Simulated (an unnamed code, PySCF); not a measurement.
# The cost of calculations on C4H5FSe

C4H5FSe (SMILES FC1C=CC[Se]1) has 11 atoms, and is taken here as neutral and with spin multiplicity 1. A run at the CCSD(T)/def2-SVP level (127 basis functions) took 26 s in the unnamed code, on 2 threads of an Intel Xeon at 2.7 GHz.

Neighbour distances: C–Se 1.96 Å, C–F 1.37 Å, C–C 1.33 to 1.50 Å, C–H 1.09 to 1.10 Å. Single points, run with the unnamed code. Each one ran with 2 threads of an Intel Xeon at 2.7 GHz.

| Method | Basis | Energy (hartree) | Correlation energy (hartree) | Wall time | Notes |
| --- | --- | --- | --- | --- | --- |
| MP2 | def2-TZVPP (273 functions) | −2654.90399 | −1.16850 | 11 s | 14 frozen orbitals |
| CCSD(T) | def2-SVP (127 functions) | −2654.15721 | −1.02009 | 26 s | 14 frozen orbitals |

No cost ratio is given, since the runs differ in settings.

Another geometry was used too. Neighbour distances: C–Se 1.98 Å, C–F 1.37 Å, C–C 1.32 to 1.49 Å, C–H 1.08 to 1.10 Å. TDDFT calculation with polarisability, computed with PySCF 2.14.0 (with in-house routines). Settings: def2-SVPD (184 functions); density fitting; PBE0 (6 singlets and 2 triplets). Result: lowest singlet excitation 4.51 eV, HOMO–LUMO gap 5.99 eV.

Neighbour distances: C–Se 1.98 Å, C–F 1.37 Å, C–C 1.32 to 1.49 Å, C–H 1.08 to 1.10 Å. Single point, computed with the unnamed code. Settings: def2-SVP (127 functions); no search from other starts. r²SCAN-D4 took 4.5 s on 2 threads of an Intel Xeon at 2.7 GHz. Result: energy −2656.17483 hartree.

The CCSD(T)/def2-SVP run was launched with `dft run input.yaml --threads 2 --pin off --max-ram 4350MiB --events-out events.jsonl --progress --plain --runs-dir runs`.

Each time is the wall time of a single run on a host shared with other jobs, which makes it rough. The times of the unnamed code are those of a development build of December 2026. Unless noted, its times include a search for a lower state from other starts. The results hold for the settings shown, and need not be converged.
